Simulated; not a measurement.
# Li2ZrN2 at 5 levels of theory: results, times and hardware

The system is a crystal of composition Li2ZrN2. A run at the HSE06 level (5 atoms, 6×6×4 k mesh) took 21 s, on 4 threads of an AMD EPYC 9R45 (Zen 5). Every run below took under a minute.

Cell: 5 atoms, space group P-3m1, edges of 3.279, 3.279 and 5.428 Å, angles of 90°, 90° and 120°, 10.11 Å³ per atom. Single points with forces, stress and bands on a path, run with an electronic-structure code. Settings: no spin polarisation. Each run used 4 threads of an AMD EPYC 9R45 (Zen 5).
- PBE (plane waves to 420 eV with PAW; 12×12×6 mesh): 0.82 s; gap 1.74 eV, pressure 1.6 GPa, largest force 0.081 eV/Å
- r²SCAN (plane waves to 500 eV with PAW; 12×12×6 mesh): 1.5 s; gap 2.12 eV, pressure 0.0 GPa, largest force 0.005 eV/Å
- HSE06 (plane waves to 420 eV with PAW; 6×6×4 mesh): 21 s; gap 2.77 eV, pressure −2.2 GPa, largest force 0.198 eV/Å
- PBE0 (plane waves to 420 eV with PAW; 6×6×4 mesh): 21 s; gap 3.48 eV, pressure −2.1 GPa, largest force 0.198 eV/Å

No ratio to PBE is drawn for r²SCAN, HSE06 or PBE0, since the runs differ in settings.

Starting cell: 5 atoms, space group P-3m1, edges of 3.286, 3.286 and 5.468 Å, angles of 90°, 90° and 120°, 10.23 Å³ per atom. Relaxations of cell and atoms, computed with an electronic-structure code. Settings: a 12×12×4 k mesh; no spin polarisation. Hardware for each run: 4 threads of an AMD EPYC 9R45 (Zen 5).
- LDA (plane waves to 420 eV with PAW): 3.4 s; relaxed volume 9.66 Å³/atom, gap 1.69 eV
- r²SCAN (plane waves to 500 eV with PAW; also fields on a grid): 4.6 s; relaxed volume 10.11 Å³/atom, gap 2.12 eV

No cost ratio is given, since the runs differ in settings.

The HSE06 run was launched with `dft run input.yaml --threads 4 --pin off --max-ram 5529MiB --backend cpu --events-out ev --progress --plain --runs-dir out`.

Each time is the wall time of a single run on a host shared with other jobs, which makes it rough. The times of the program are those of a development build of December 2026. Gaps are read on the k mesh, which can miss the band edges. The results hold for the settings shown, and need not be converged.
